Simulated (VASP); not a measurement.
# LaSi2: results and run times by method

The system is a slab of composition LaSi2. A run at the r²SCAN level (3 atoms, 12×12×1 k mesh) needed 12 min in VASP, with 1 MPI rank on an Intel Xeon (Emerald Rapids).

Cell: 3 atoms, edges of 3.858, 3.858 and 30.000 Å, angles of 90°, 90° and 120°. Single points with forces and stress, run with VASP 6.6.1. Settings: a 12×12×1 k mesh; no spin polarisation. Each run used 1 MPI rank on an Intel Xeon (Emerald Rapids).

| Method | Basis | Gap (eV) | Largest force (eV/Å) | Wall time | Notes |
| --- | --- | --- | --- | --- | --- |
| PBE-D3(BJ) | PAW (La, Si), 400 eV | none | 0.008 | 2.5 min |  |
| r²SCAN | PAW (La, Si), 440 eV | none | 0.102 | 12 min | also fields on a grid |

No cost ratio is given, since the runs differ in settings. The time of r²SCAN includes a first step with PBE, which took 2.5 min.

Each step of the r²SCAN run was launched with `mpirun -np 1 vasp_std > vasp.out`.

Times are wall-clock times, each measured once on a shared host, where other jobs can slow it. The results hold for the settings shown, and need not be converged.
